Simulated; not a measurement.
What PBE and HSE06 cost for ZnIn16P16

The system is a supercell of composition ZnIn16P16. A run at the HSE06 level (33 atoms, 1×1×1 shifted k mesh) needed 58 s, on 8 threads of an Intel Xeon Platinum 8488C (Sapphire Rapids), building on an earlier run. Every run below took under a minute.

Cell: 33 atoms, edges of 10.233 Å, angles of 109.5°, 25.00 Å³ per atom. Single points with forces, run with an electronic-structure code. Settings: a 1×1×1 shifted k mesh; no spin polarisation. Each one ran with 8 threads of an Intel Xeon Platinum 8488C (Sapphire Rapids).

Method  Basis                         Gap (eV)  Largest force (eV/Å)  Wall time  Notes
PBE     PAW (an earlier set), 550 eV  0.93      0.008                 6.3 s
r²SCAN  PAW (an earlier set), 500 eV  1.09      0.093                 8.4 s
HSE06   PAW (an earlier set), 420 eV  –         0.034                 58 s       started from an earlier run; also populations and analysis of states

No ratio to PBE is drawn for r²SCAN or HSE06, since the runs differ in settings. At one k point in this cell, the results of HSE06 may be off.

The HSE06 run was launched with:
    dft run input.yaml --threads 8 --pin off --max-ram 18841MiB --backend cpu --events-out ev --progress --plain --runs-dir out

Times are wall-clock times, each measured once on a host shared with other jobs, which makes it rough. The times of the program are those of a development build of December 2026. Gaps lie between the cell's highest filled and lowest empty level on the k mesh. The 1×1×1 mesh is coarse, and a denser one would cost more. Results belong to these settings; their convergence is not shown here.
